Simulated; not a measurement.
# C2H10O5Si2Ti at 3 levels of theory: results, times and hardware

C2H10O5Si2Ti has 20 atoms, and is taken here as neutral and with spin multiplicity 3, which need not be its ground state. A run at the PBE0-D4/def2-TZVP level (396 basis functions) took 29 s, on one NVIDIA H100 GPU and 2 threads of an AMD EPYC 7R13 (Zen 3). Every run below took under a minute.

Neighbour distances include: Ti–Si 3.22 Å, Ti–O 1.77 to 1.83 Å, Si–O 1.68 Å, C–O 1.39 to 1.40 Å. Single points, run with an electronic-structure code. Settings: def2-TZVP (396 functions); unrestricted; no search from other starts. Hardware for each run: one NVIDIA H100 GPU and 2 threads of an AMD EPYC 7R13 (Zen 3).
- PBE-D4 (started from an earlier run): 12 s; energy −1886.25132 hartree
- r²SCAN-D4 (started from an earlier run): 12 s; energy −1886.95534 hartree
- PBE0-D4: 29 s; energy −1886.30561 hartree

No ratio to PBE-D4 is drawn for r²SCAN-D4 or PBE0-D4, because of different settings or a start from an earlier run.

The PBE0-D4 run was launched with `dft run in.yaml --threads 2 --pin off --events-out ev --progress --plain --max-ram 22528MiB --backend cuda --devices 0, --max-vram 18GiB`.

Each time is the wall time of a single run on a host shared with other jobs, which makes it rough. Other jobs may have used the GPU too. The times of the program are those of a development build of December 2026. Results belong to these settings; their convergence is not shown here.
